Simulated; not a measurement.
# What r²SCAN and PBE0 cost for CH6GeN

CH6GeN (SMILES [CH3][Ge][NH3+]) has 9 atoms, and is taken here with a charge of +1 and with spin multiplicity 3, which need not be its ground state. A run at the PBE0/def2-TZVPD level (182 basis functions) finished in 6.9 s, on 2 threads of an Arm Neoverse V1. Every run below took under ten seconds.

Neighbour distances: Ge–N 2.18 Å, Ge–C 1.97 Å, N–H 1.03 Å, C–H 1.10 to 1.11 Å. Single point, run with an electronic-structure code. Settings: def2-TZVPD (182 functions); unrestricted. PBE0 took 6.9 s on 2 threads of an Arm Neoverse V1. Result: energy −2172.81354 hartree.

Another geometry was used too. Neighbour distances: Ge–N 2.21 Å, Ge–C 1.99 Å, N–H 1.02 Å, C–H 1.09 Å. Single point, run with an electronic-structure code. Settings: def2-SVP (90 functions); unrestricted; no search from other starts. r²SCAN-D4 took 2.3 s on 2 threads of an Arm Neoverse V1. Result: energy −2172.75666 hartree.

The PBE0/def2-TZVPD run was launched with `dft run input.yaml --threads 2 --pin off --max-ram 4350MiB --events-out events.jsonl --progress --plain --runs-dir runs`.

Times are wall-clock times, each measured once on a shared host, where other jobs can slow it. The times of the program are those of a development build of December 2026. Unless noted, its times include a search for a lower state from other starts. Results belong to these settings; their convergence is not shown here.
